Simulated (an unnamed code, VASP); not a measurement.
The cost of calculations on SnGe7

The system is a periodic cell of composition SnGe7. A run at the r²SCAN level (64 atoms, 1×1×1 shifted k mesh) took 12 s in the unnamed code, on one NVIDIA H100 GPU and 4 threads of an AMD EPYC 7R13 (Zen 3).

Cell: 64 atoms, space group P1, edges of 11.568 Å, angles of 90°, 24.19 Å³ per atom. Single point with forces, populations, fields on a grid and analysis of states, computed with the unnamed code. Settings: plane waves to 500 eV with PAW; a 1×1×1 shifted k mesh; no spin polarisation; symmetry off. r²SCAN took 12 s on one NVIDIA H100 GPU and 4 threads of an AMD EPYC 7R13 (Zen 3). Result: gap 0.72 eV, largest force 0.034 eV/Å.

The cell is the same as above. Single point with forces and stress, run with VASP 6.6.1. Settings: plane waves to 550 eV with PAW (Ge_d, Sn_d); a 1×1×1 shifted k mesh; no spin polarisation; symmetry off; PBEsol with 4 MPI ranks on an Intel Xeon Platinum 8488C (Sapphire Rapids). Result: pressure −0.1 GPa, largest force 0.009 eV/Å.

The r²SCAN run was launched with:
    dft run in.yaml --threads 4 --pin off --max-ram 42750MiB --runs-dir r --events-out ev --progress --plain --backend cuda --devices 0, --max-vram 37GiB

Times are wall-clock times, each measured once on a host shared with other jobs, which makes it rough. Other jobs may have used the GPU too. The unnamed code was a development build of December 2026, and later builds may differ in speed. Gaps are read on the k mesh, which can miss the band edges. Results belong to these settings; their convergence is not shown here.
